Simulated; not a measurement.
The cost of calculations on LaCN2Cl

The system is a crystal of composition LaCN2Cl. A run at the r²SCAN level (10 atoms, 6×6×4 k mesh) finished in 27 s, on 2 threads of an Arm Neoverse V2. Every run below took under a minute.

Cell: 10 atoms, space group P2_1/m, edges of 5.338, 4.035 and 7.588 Å, angles of 90°, 100.4° and 90°, 16.08 Å³ per atom. Single points with forces, stress and bands on a path, run with an electronic-structure code. Settings: a 6×6×4 k mesh; no spin polarisation. Each run used 2 threads of an Arm Neoverse V2.

Method  Basis        Gap (eV)  Pressure (GPa)  Largest force (eV/Å)  Wall time
PBE     PAW, 420 eV  3.24      1.9             0.693                 15 s
r²SCAN  PAW, 500 eV  3.68      0.0             0.002                 27 s

No cost ratio is given, since the runs differ in settings.

The r²SCAN run was launched with:
    dft run input.yaml --threads 2 --pin off --max-ram 3686MiB --backend cpu --events-out ev --progress --plain --runs-dir out

Times are wall-clock times, each measured once on a shared host, where other jobs can slow it. The times of the program are those of a development build of December 2026. Gaps are read on the k mesh, which can miss the band edges. Results belong to these settings; their convergence is not shown here.
